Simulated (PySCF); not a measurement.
# Timings for C3H8FNO2Si: HCTH407 and PBE0

C3H8FNO2Si (SMILES CC1CO[Si](N)(F)O1) has 16 atoms, and is taken here as neutral and with spin multiplicity 1. A TDDFT calculation at the PBE0/def2-SVPD level (237 basis functions) took 40 s in PySCF, on 1 thread of an Intel Xeon Platinum 8581C (Emerald Rapids). Every run below took under a minute.

Neighbour distances include: Si–F 1.61 Å, Si–O 1.63 Å, Si–N 1.71 Å, C–O 1.40 to 1.41 Å. TDDFT calculations with polarisability, computed with PySCF 2.14.0 (with in-house routines). Settings: def2-SVPD (237 functions); density fitting.

| Method | Lowest singlet excitation (eV) | HOMO–LUMO gap (eV) | Wall time | Hardware | Notes |
| --- | --- | --- | --- | --- | --- |
| HCTH407 | 5.89 | 5.84 | 51 s | 1 thread, Arm Neoverse V1 | 1 singlet and 2 triplets |
| PBE0 | 6.95 | 8.22 | 40 s | 1 thread, Intel Xeon Platinum 8581C (Emerald Rapids) | 6 singlets and 2 triplets |

No cost ratio is given, since the runs differ in hardware and settings.

Times are wall-clock times, each measured once on a shared host, where other jobs can slow it. Results belong to these settings; their convergence is not shown here.
